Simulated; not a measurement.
# C4H5N3O at 3 levels of theory: results, times and hardware

C4H5N3O (SMILES NC(=O)C1=NCC=N1) has 13 atoms, and is taken here as neutral and with spin multiplicity 1. A run at the CCSD(T)/def2-SVP level (137 basis functions) needed 32 s, on 4 threads of an Arm Neoverse V1. Every run below took under a minute.

Neighbour distances include: C–O 1.22 Å, C–N 1.29 to 1.44 Å, C–C 1.50 to 1.51 Å, N–H 1.01 Å. Single points, run with an electronic-structure code. Each one ran with 4 threads of an Arm Neoverse V1.
- MP2 (def2-TZVPP, 318 functions; 8 frozen orbitals): 8.7 s; energy −394.18716 hartree, correlation energy −1.45329 hartree
- CCSD(T) (def2-SVP, 137 functions; 8 frozen orbitals): 32 s; energy −393.54487 hartree, correlation energy −1.26588 hartree

No ratio is drawn from the two times, since the runs differ in settings.

Another geometry was used too. Neighbour distances include: C–O 1.21 Å, C–N 1.28 to 1.43 Å, C–C 1.49 to 1.50 Å, N–H 1.01 Å. Single point, computed with an electronic-structure code. Settings: def2-SVP (137 functions); no search from other starts. r²SCAN-D4 took 1.9 s on 4 threads of an Arm Neoverse V1. Result: energy −394.39458 hartree.

The CCSD(T)/def2-SVP run was launched with `dft run input.yaml --threads 4 --pin off --max-ram 7830MiB --events-out events.jsonl --progress --plain --runs-dir runs`.

Times are wall-clock times, each measured once on a host shared with other jobs, which makes it rough. The program was a development build of December 2026, and later builds may differ in speed. Unless noted, its times include a search for a lower state from other starts. Results belong to these settings; their convergence is not shown here.
